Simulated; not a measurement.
# CH2ClFGaTe: results and run times by method

CH2ClFGaTe has 7 atoms, and is taken here with a charge of +1 and with spin multiplicity 1. A run at the CCSD(T)/def2-SVP level (114 basis functions) needed 26 s, on 2 threads of an Arm Neoverse V1. Every run below took under a minute.

Neighbour distances include: Te–Cl 2.35 Å, Te–F 2.37 Å, C–Te 1.94 Å, Ga–F 1.92 Å. Single points, computed with an electronic-structure code. Settings: core potential. Hardware for each run: 2 threads of an Arm Neoverse V1.
- PBE0 (def2-TZVPD, 254 functions; also forces): 19 s; energy −2791.54186 hartree, HOMO–LUMO gap 4.29 eV
- MP2 (def2-TZVPP, 230 functions; 20 frozen orbitals): 13 s; energy −2789.33904 hartree, correlation energy −1.26407 hartree
- CCSD(T) (def2-SVP, 114 functions; 20 frozen orbitals): 26 s; energy −2788.30188 hartree, correlation energy −0.82402 hartree

No ratio to PBE0/def2-TZVPD is drawn for MP2/def2-TZVPP or CCSD(T)/def2-SVP, since the runs differ in settings.

The CCSD(T)/def2-SVP run was launched with `dft run input.yaml --threads 2 --pin off --max-ram 4350MiB --events-out events.jsonl --progress --plain --runs-dir runs`.

Times are wall-clock times, each measured once on a host shared with other jobs, which makes it rough. The program was a development build of December 2026, and later builds may differ in speed. Unless noted, its times include a search for a lower state from other starts. Results belong to these settings; their convergence is not shown here.
